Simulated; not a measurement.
# AlBSiH6O: results and run times by method

AlBSiH6O has 10 atoms, and is taken here as neutral and with spin multiplicity 1. A geometry optimisation at the PBE0/def2-SVP level (94 basis functions) needed 23 s, on 2 threads of an AMD EPYC 9R45 (Zen 5). Every run below took under a minute.

Neighbour distances at the start include: Al–O 1.66 Å, B–Si 1.97 Å, B–O 1.34 Å, Si–H 1.47 Å. Geometry optimisations, run with an electronic-structure code. Settings: def2-SVP (94 functions).

| Method | Energy (hartree) | Dipole (D) | Wall time | Hardware | Notes |
| --- | --- | --- | --- | --- | --- |
| LDA | −632.31150 | 1.83 | 11 s | 2 threads, Intel Xeon Platinum 8488C (Sapphire Rapids) |  |
| PBE0 | −635.04953 | 1.92 | 23 s | 2 threads, AMD EPYC 9R45 (Zen 5) | unrestricted |

No cost ratio is given, since the runs differ in hardware and settings.

The PBE0 run was launched with `dft run input.yaml --threads 2 --pin off --max-ram 3072MiB --backend cpu --events-out ev --progress --plain --runs-dir out`.

Each time is the wall time of a single run on a shared host, where other jobs can slow it. The program was a development build of December 2026, and later builds may differ in speed. Unless noted, its times include a search for a lower state from other starts. Results belong to these settings; their convergence is not shown here.
